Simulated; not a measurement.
What HF and r²SCAN cost for CH4Ge2Si

CH4Ge2Si has 8 atoms, and is taken here as neutral and with spin multiplicity 1. A run at the r²SCAN-D4/def2-SVP level (116 basis functions) needed 2.8 s, on 2 threads of an Intel Xeon Platinum 8259CL (Cascade Lake). Every run below took under ten seconds.

Neighbour distances include: Ge–Ge 2.86 Å, Ge–Si 2.47 Å, Ge–C 2.01 Å, Ge–H 1.61 Å. Single points, computed with an electronic-structure code. Each one ran with 2 threads of an Intel Xeon Platinum 8259CL (Cascade Lake).

Method     Basis                     Energy (hartree)  HOMO–LUMO gap (eV)  Wall time  Notes
r²SCAN-D4  def2-SVP (116 functions)  −4483.23097       1.83                2.8 s      no search from other starts
HF         STO-3G (54 functions)     −4428.71361       –                   0.71 s

No cost ratio is given, since the runs differ in settings.

The r²SCAN-D4/def2-SVP run was launched with:
    dft run input.yaml --threads 2 --pin off --max-ram 4350MiB --events-out events.jsonl --progress --plain --runs-dir runs

Times are wall-clock times, each measured once on a shared host, where other jobs can slow it. The program was a development build of December 2026, and later builds may differ in speed. Unless noted, its times include a search for a lower state from other starts. The results hold for the settings shown, and need not be converged.
